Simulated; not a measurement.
What PBE and CCSD(T) cost for CH6BClSn

CH6BClSn (SMILES B[CH2][SnH2][Cl]) has 10 atoms, and is taken here as neutral and with spin multiplicity 1. A run at the CCSD(T)/def2-TZVPP level (238 basis functions) finished in 2.7 min, on 4 threads of an Arm Neoverse V1. Every run below took under five minutes.

Neighbour distances include: Sn–Cl 2.33 Å, Sn–C 2.18 Å, B–C 1.52 Å, Sn–H 1.70 Å. Single points, run with an electronic-structure code. Settings: core potential. Each run used 4 threads of an Arm Neoverse V1.

Method     Basis                       Energy (hartree)  Correlation energy (hartree)  HOMO–LUMO gap (eV)  Dipole (D)  Wall time  Notes
PBE-D4     def2-TZVPP (238 functions)  −740.82202        –                             4.79                2.21        2.6 s      also forces
r²SCAN-D4  def2-TZVPP (238 functions)  −741.12561        –                             5.39                2.31        5.5 s      also forces
B3LYP-D4   def2-TZVPP (238 functions)  −741.23170        –                             6.45                2.30        4.7 s      also forces
PBE0-D4    def2-TZVPP (238 functions)  −740.88906        –                             6.94                –           3.1 s
ωB97X-V    def2-TZVPP (238 functions)  −741.01768        –                             11.30               –           8.5 s
B2PLYP     def2-TZVPP (238 functions)  −740.70890        –                             –                   –           6.0 s      11 frozen orbitals
MP2        def2-QZVPP (446 functions)  −740.02335        −1.05007                      –                   –           20 s       11 frozen orbitals
CCSD(T)    def2-TZVPP (238 functions)  −739.82841        −0.87336                      –                   –           2.7 min    11 frozen orbitals

On like hardware and at like settings, r²SCAN-D4/def2-TZVPP took about 2.1 times as long as PBE-D4/def2-TZVPP, and B3LYP-D4/def2-TZVPP about 1.8 times. No ratio to PBE-D4/def2-TZVPP is drawn for the other higher levels, since the runs differ in settings.

The CCSD(T)/def2-TZVPP run was launched with:
    dft run in.yaml --threads 4 --pin off --events-out ev --progress --plain --max-ram 10444MiB

Each time is the wall time of a single run on a host shared with other jobs, which makes it rough. The program was a development build of December 2026, and later builds may differ in speed. Unless noted, its times include a search for a lower state from other starts. Results belong to these settings; their convergence is not shown here.
